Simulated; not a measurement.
Timings for C2H7ClGaN: r²SCAN, CCSD(T) and more

C2H7ClGaN (SMILES [CH3][Ga]([Cl])[CH2]N) has 12 atoms, and is taken here as neutral and with spin multiplicity 1. A run at the CCSD(T)/def2-SVP level (127 basis functions) needed 9.9 s, on 2 threads of an Intel Xeon 6975P-C (Granite Rapids). Every run below took under a minute.

Neighbour distances include: Ga–Cl 2.20 Å, Ga–C 1.97 to 2.01 Å, C–N 1.46 Å, N–H 1.02 Å. Single points, computed with an electronic-structure code. Each one ran with 2 threads of an Intel Xeon 6975P-C (Granite Rapids).

Method   Basis                       Energy (hartree)  Correlation energy (hartree)  Wall time  Notes
MP2      def2-TZVPP (281 functions)  −2518.11315       −0.98565                      6.0 s      17 frozen orbitals
CCSD(T)  def2-SVP (127 functions)    −2517.44041       −0.87176                      9.9 s      17 frozen orbitals

No cost ratio is given, since the runs differ in settings.

Another geometry was used too. Neighbour distances include: Ga–Cl 2.13 Å, Ga–C 2.07 to 2.14 Å, C–N 1.44 Å, N–H 1.02 Å. Single point, computed with an electronic-structure code. Settings: def2-SVP (127 functions); no search from other starts. r²SCAN-D4 took 1.4 s on 2 threads of an Intel Xeon 6975P-C (Granite Rapids). Result: energy −2519.66977 hartree, HOMO–LUMO gap 3.43 eV.

The CCSD(T)/def2-SVP run was launched with:
    dft run input.yaml --threads 2 --pin off --max-ram 5220MiB --events-out events.jsonl --progress --plain --runs-dir runs

Times are wall-clock times, each measured once on a shared host, where other jobs can slow it. The program was a development build of December 2026, and later builds may differ in speed. Unless noted, its times include a search for a lower state from other starts. Results belong to these settings; their convergence is not shown here.
